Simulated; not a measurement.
# The cost of calculations on CH5SSi

CH5SSi has 8 atoms, and is taken here with a charge of +1 and with spin multiplicity 1. A run at the CCSD(T)/def2-TZVPP level (185 basis functions) needed 33 s, on 2 threads of an Arm Neoverse V1. Every run below took under a minute.

Neighbour distances: C–S 1.55 Å, Si–C 1.70 Å, S–H 1.37 to 1.40 Å, Si–H 1.47 to 1.48 Å. Single points, computed with an electronic-structure code. Settings: def2-TZVPP (185 functions). Each one ran with 2 threads of an Arm Neoverse V1.

| Method | Energy (hartree) | Correlation energy (hartree) | HOMO–LUMO gap (eV) | Wall time | Notes |
| --- | --- | --- | --- | --- | --- |
| PBE-D4 | −727.99610 | – | – | 2.1 s |  |
| r²SCAN-D4 | −728.28807 | – | – | 4.4 s |  |
| B3LYP-D4 | −728.41486 | – | – | 2.5 s |  |
| PBE0-D4 | −728.05529 | – | 5.01 | 2.8 s |  |
| ωB97M-V | −728.28179 | – | – | 9.0 s |  |
| CCSD(T) | −727.34576 | −0.53272 | – | 33 s | 11 frozen orbitals |

On like hardware and at like settings, r²SCAN-D4 took about 2.1 times as long as PBE-D4, ωB97M-V about 4.4 times and CCSD(T) about 16 times.

The CCSD(T) run was launched with `dft run in.yaml --threads 2 --pin off --events-out ev --progress --plain --max-ram 4352MiB`.

Each time is the wall time of a single run on a shared host, where other jobs can slow it. The times of the program are those of a development build of December 2026. Unless noted, its times include a search for a lower state from other starts. The results hold for the settings shown, and need not be converged.
